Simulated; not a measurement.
How long does CCSD(T) take for SiN2H3F?

SiN2H3F (SMILES F[SiH3].N#N) has 7 atoms, and is taken here as neutral and with spin multiplicity 1. A run at the CCSD(T)/def2-TZVPPD level (213 basis functions) finished in 41 s, on 4 threads of an Arm Neoverse V2. Every run below took under a minute.

Neighbour distances: Si–F 1.60 Å, N–N 1.09 Å, Si–H 1.48 Å. No bond of normal length joins N2 and SiH3F, which come within 3.17 Å. Single points, run with an electronic-structure code. Each one ran with 4 threads of an Arm Neoverse V2.

Method     Basis                        Energy (hartree)  Correlation energy (hartree)  HOMO–LUMO gap (eV)  Wall time  Notes
BLYP-D4    def2-TZVPPD (213 functions)  −500.79640        –                             –                   1.3 s
PBE-D4     def2-TZVPPD (213 functions)  −500.44308        –                             –                   1.0 s
B97M-V     def2-TZVPPD (213 functions)  −500.68714        –                             –                   3.9 s
r²SCAN-D4  def2-TZVPPD (213 functions)  −500.68672        –                             –                   2.2 s
HF         STO-3G (27 functions)        −492.87957        –                             –                   0.10 s
B3LYP-D4   def2-TZVPPD (213 functions)  −500.85005        –                             –                   1.8 s
PBE0-D4    def2-TZVPPD (213 functions)  −500.46974        –                             9.17                1.6 s
ωB97M-V    def2-TZVPPD (213 functions)  −500.74169        –                             –                   4.8 s
B2PLYP     def2-TZVPPD (213 functions)  −500.57505        –                             –                   2.8 s      8 frozen orbitals
MP2        def2-QZVPPD (367 functions)  −500.05582        −0.81533                      –                   7.5 s      8 frozen orbitals
CCSD(T)    def2-TZVPPD (213 functions)  −500.03058        −0.80828                      –                   41 s       8 frozen orbitals

At the same numerical settings on the same kind of machine, ωB97M-V/def2-TZVPPD took about 4.8 times as long as PBE-D4/def2-TZVPPD, B2PLYP/def2-TZVPPD about 2.8 times and CCSD(T)/def2-TZVPPD about 41 times. No ratio to PBE-D4/def2-TZVPPD is drawn for MP2/def2-QZVPPD, since the runs differ in settings.

The CCSD(T)/def2-TZVPPD run was launched with:
    dft run in.yaml --threads 4 --pin off --events-out ev --progress --plain --max-ram 9574MiB

Times are wall-clock times, each measured once on a shared host, where other jobs can slow it. The times of the program are those of a development build of December 2026. Unless noted, its times include a search for a lower state from other starts. Results belong to these settings; their convergence is not shown here.
